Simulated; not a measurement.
The cost of calculations on CH2KN

CH2KN (SMILES C=[N][K]) has 5 atoms, and is taken here as neutral and with spin multiplicity 1. A run at the CCSD(T)/def2-TZVPP level (123 basis functions) took 29 s, on 1 thread of an Intel Xeon at 2.5 GHz (Skylake/Cascade Lake). Every run below took under a minute.

Neighbour distances: K–N 2.37 Å, C–N 1.25 Å, C–H 1.13 Å. Single points, computed with an electronic-structure code. Each run used 1 thread of an Intel Xeon at 2.5 GHz (Skylake/Cascade Lake).

Method   Basis                       Energy (hartree)  Correlation energy (hartree)  HOMO–LUMO gap (eV)  Dipole (D)  Wall time  Notes
PBE0     def2-TZVPD (128 functions)  −693.69690        –                             2.10                8.81        7.2 s      also forces
CCSD(T)  def2-TZVPP (123 functions)  −693.20584        −0.57765                      –                   –           29 s       7 frozen orbitals

No cost ratio is given, since the runs differ in settings.

The CCSD(T)/def2-TZVPP run was launched with:
    dft run input.yaml --threads 1 --pin off --max-ram 2610MiB --events-out events.jsonl --progress --plain --runs-dir runs

Each time is the wall time of a single run on a shared host, where other jobs can slow it. The times of the program are those of a development build of December 2026. Unless noted, its times include a search for a lower state from other starts. Results belong to these settings; their convergence is not shown here.
